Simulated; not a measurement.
# C4H4O2 at 2 levels of theory: results, times and hardware

C4H4O2 has 10 atoms, and is taken here with a charge of +1 and with spin multiplicity 2. A run at the B3LYP/6-31G* level (98 basis functions) took 21 s, on 1 thread of an Arm Neoverse V1.

Neighbour distances: C–O 1.18 to 1.40 Å, C–C 1.31 to 1.52 Å, C–H 1.08 to 1.09 Å. Single points, computed with an electronic-structure code. Settings: unrestricted. Each run used 1 thread of an Arm Neoverse V1.
- HF (3-21G, 62 functions): 5.1 s; energy −301.45010 hartree
- B3LYP (6-31G*, 98 functions): 21 s; energy −304.88535 hartree

No cost ratio is given, since the runs differ in settings.

The B3LYP/6-31G* run was launched with `dft run run.yaml --threads 1 --pin off --max-ram 3480MiB --events-out events.jsonl --progress --plain --runs-dir runs`.

Each time is the wall time of a single run on a shared host, where other jobs can slow it. The program was a development build of December 2026, and later builds may differ in speed. Unless noted, its times include a search for a lower state from other starts. The results hold for the settings shown, and need not be converged.
